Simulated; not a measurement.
# Si2H4OF2 at 8 levels of theory: results, times and hardware

Si2H4OF2 (SMILES O[SiH2][SiH](F)F) has 9 atoms, and is taken here as neutral and with spin multiplicity 1. A run at the CCSD(T)/def2-TZVPP level (233 basis functions) took 27 s, on 4 threads of an Intel Xeon 6975P-C (Granite Rapids). Every run below took under a minute.

Neighbour distances include: Si–Si 2.36 Å, Si–F 1.59 to 1.60 Å, Si–O 1.65 Å, Si–H 1.48 to 1.49 Å. Single points, computed with an electronic-structure code. Each run used 4 threads of an Intel Xeon 6975P-C (Granite Rapids).

| Method | Basis | Energy (hartree) | Correlation energy (hartree) | HOMO–LUMO gap (eV) | Dipole (D) | Wall time | Notes |
| --- | --- | --- | --- | --- | --- | --- | --- |
| PBE-D4 | def2-TZVPP (233 functions) | −856.04759 | – | 4.94 | 1.38 | 1.1 s | also forces |
| r²SCAN-D4 | def2-TZVPP (233 functions) | −856.44856 | – | 5.56 | 1.42 | 1.8 s | also forces |
| B3LYP-D4 | def2-TZVPP (233 functions) | −856.67381 | – | 6.72 | 1.50 | 2.2 s | also forces |
| PBE0-D4 | def2-TZVPP (233 functions) | −856.10497 | – | 7.11 | – | 1.4 s |  |
| ωB97X-V | def2-TZVPP (233 functions) | −856.43255 | – | 11.48 | – | 3.0 s |  |
| B2PLYP | def2-TZVPP (233 functions) | −856.22753 | – | – | – | 2.5 s | 13 frozen orbitals |
| MP2 | def2-QZVPP (431 functions) | −855.36214 | −1.06478 | – | – | 8.5 s | 13 frozen orbitals |
| CCSD(T) | def2-TZVPP (233 functions) | −855.30263 | −1.03756 | – | – | 27 s | 13 frozen orbitals |

On like hardware and at like settings, r²SCAN-D4/def2-TZVPP took about 1.6 times as long as PBE-D4/def2-TZVPP, and B3LYP-D4/def2-TZVPP about 1.9 times. No ratio to PBE-D4/def2-TZVPP is drawn for the other higher levels, since the runs differ in settings.

The CCSD(T)/def2-TZVPP run was launched with `dft run in.yaml --threads 4 --pin off --events-out ev --progress --plain --max-ram 10444MiB`.

Times are wall-clock times, each measured once on a host shared with other jobs, which makes it rough. The program was a development build of December 2026, and later builds may differ in speed. Unless noted, its times include a search for a lower state from other starts. The results hold for the settings shown, and need not be converged.
